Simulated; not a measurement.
CH5FOSeSi: results and run times by method

CH5FOSeSi (SMILES C[Se][SiH](O)F) has 10 atoms, and is taken here as neutral and with spin multiplicity 1. A run at the CCSD(T)/def2-TZVPP level (253 basis functions) needed 3.9 min, on 4 threads of an Arm Neoverse V2. Every run below took under five minutes.

Neighbour distances include: Si–Se 2.25 Å, C–Se 1.96 Å, Si–F 1.59 Å, Si–O 1.63 Å. Single points, run with an electronic-structure code. Each run used 4 threads of an Arm Neoverse V2.

Method     Basis                       Energy (hartree)  Correlation energy (hartree)  HOMO–LUMO gap (eV)  Dipole (D)  Wall time  Notes
PBE-D4     def2-TZVPP (253 functions)  −2906.74705       –                             4.65                2.28        2.4 s      also forces
r²SCAN-D4  def2-TZVPP (253 functions)  −2907.34845       –                             5.19                2.36        4.4 s      also forces
PBE0-D4    def2-TZVPP (253 functions)  −2906.85960       –                             6.69                –           3.2 s
ωB97M-V    def2-TZVPP (253 functions)  −2907.25945       –                             10.66               2.29        12 s       also forces
ωB97X-V    def2-TZVPP (253 functions)  −2907.14617       –                             11.05               –           8.0 s
B2PLYP     def2-TZVPP (253 functions)  −2906.84891       –                             –                   –           6.0 s      17 frozen orbitals
MP2        def2-QZVPP (480 functions)  −2905.61467       −1.42796                      –                   –           22 s       17 frozen orbitals
CCSD(T)    def2-TZVPP (253 functions)  −2905.24340       −1.12390                      –                   –           3.9 min    17 frozen orbitals

On like hardware and at like settings, r²SCAN-D4/def2-TZVPP took about 1.9 times as long as PBE-D4/def2-TZVPP, and ωB97M-V/def2-TZVPP about 4.9 times. No ratio to PBE-D4/def2-TZVPP is drawn for the other higher levels, since the runs differ in settings.

The CCSD(T)/def2-TZVPP run was launched with:
    dft run in.yaml --threads 4 --pin off --events-out ev --progress --plain --max-ram 10444MiB

Each time is the wall time of a single run on a shared host, where other jobs can slow it. The program was a development build of December 2026, and later builds may differ in speed. Unless noted, its times include a search for a lower state from other starts. The results hold for the settings shown, and need not be converged.
